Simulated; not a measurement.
# CHPSe: results and run times by method

CHPSe (SMILES P#C[SeH]) has 4 atoms, and is taken here as neutral and with spin multiplicity 1. A run at the CCSD(T)/def2-TZVPP level (135 basis functions) needed 28 s, on 1 thread of an Intel Xeon Platinum 8175M (Skylake). Every run below took under a minute.

Neighbour distances: C–Se 1.82 Å, C–P 1.56 Å, Se–H 1.48 Å. Single points, run with an electronic-structure code. Each run used 1 thread of an Intel Xeon Platinum 8175M (Skylake).
- PBE0 (def2-TZVPD, 146 functions; also forces): 6.0 s; energy −2781.11543 hartree, HOMO–LUMO gap 4.85 eV, dipole 1.09 D
- CCSD(T) (def2-TZVPP, 135 functions; 15 frozen orbitals): 28 s; energy −2779.60623 hartree, correlation energy −0.61528 hartree

No ratio is drawn from the two times, since the runs differ in settings.

Another geometry was used too. Neighbour distances: C–Se 1.81 Å, C–P 1.56 Å, Se–H 1.46 Å. Single point, computed with an electronic-structure code. Settings: def2-SVP (69 functions); no search from other starts. r²SCAN-D4 took 1.8 s on 1 thread of an Intel Xeon Platinum 8175M (Skylake). Result: energy −2781.07208 hartree.

The CCSD(T)/def2-TZVPP run was launched with `dft run input.yaml --threads 1 --pin off --max-ram 2610MiB --events-out events.jsonl --progress --plain --runs-dir runs`.

Each time is the wall time of a single run on a host shared with other jobs, which makes it rough. The program was a development build of December 2026, and later builds may differ in speed. Unless noted, its times include a search for a lower state from other starts. Results belong to these settings; their convergence is not shown here.
